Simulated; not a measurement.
# C5H4FNO: results and run times by method

C5H4FNO (SMILES N#CC1(F)CC=CO1) has 12 atoms, and is taken here as neutral and with spin multiplicity 1. A run at the r²SCAN-D4/def2-SVP level (132 basis functions) finished in 1.8 s, on 4 threads of an Arm Neoverse V1.

Neighbour distances include: C–F 1.39 Å, C–O 1.37 to 1.40 Å, C–N 1.14 Å, C–C 1.32 to 1.55 Å. Single points, run with an electronic-structure code. Each one ran with 4 threads of an Arm Neoverse V1.

| Method | Basis | Energy (hartree) | Wall time | Notes |
| --- | --- | --- | --- | --- |
| r²SCAN-D4 | def2-SVP (132 functions) | −422.15811 | 1.8 s | no search from other starts |
| HF | STO-3G (44 functions) | −414.93126 | 0.18 s |  |

No ratio is drawn from the two times, since the runs differ in settings.

The r²SCAN-D4/def2-SVP run was launched with `dft run input.yaml --threads 4 --pin off --max-ram 7830MiB --events-out events.jsonl --progress --plain --runs-dir runs`.

Each time is the wall time of a single run on a host shared with other jobs, which makes it rough. The program was a development build of December 2026, and later builds may differ in speed. Unless noted, its times include a search for a lower state from other starts. Results belong to these settings; their convergence is not shown here.
